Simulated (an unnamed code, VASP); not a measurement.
The cost of calculations on Sr2LuRh2

The system is a crystal of composition Sr2LuRh2. A run at the r²SCAN level (5 atoms, 5×5×5 k mesh) needed 5.7 min in VASP, with 1 MPI rank on an Intel Xeon Platinum 8488C (Sapphire Rapids).

Cell: 5 atoms, space group I4/mmm, edges of 4.437, 4.437 and 6.284 Å, angles of 69.3°, 69.3° and 90°, 21.43 Å³ per atom. Single point with forces, stress, bands on a path, DOS, Bader charges, populations and fields on a grid, computed with the unnamed code. Settings: plane waves to 420 eV with PAW; a 6×6×6 k mesh; noncollinear spin; started from an earlier run; PBEsol. Result: gap 0.11 eV, pressure 14.7 GPa, largest force 1.724 eV/Å.

The forces show that the atoms are well away from equilibrium.

The cell is the same as above. Single point with forces, stress and fields on a grid, run with VASP 6.6.1. Settings: plane waves to 660 eV with PAW (Lu, Rh_pv, Sr_sv); a 5×5×5 k mesh; no spin polarisation. r²SCAN took 5.7 min with 1 MPI rank on an Intel Xeon Platinum 8488C (Sapphire Rapids). Result: no gap, pressure 19.7 GPa, largest force 2.066 eV/Å.

The forces show that the atoms are well away from equilibrium. The time of r²SCAN includes a first step with PBE, which took 93 s.

Each step of the r²SCAN run was launched with:
    mpirun -np 1 vasp_std > vasp.out

Each time is the wall time of a single run on a shared host, where other jobs can slow it. Gaps are read on the k mesh, which can miss the band edges. Some runs may not have reached the lowest state. Results belong to these settings; their convergence is not shown here.
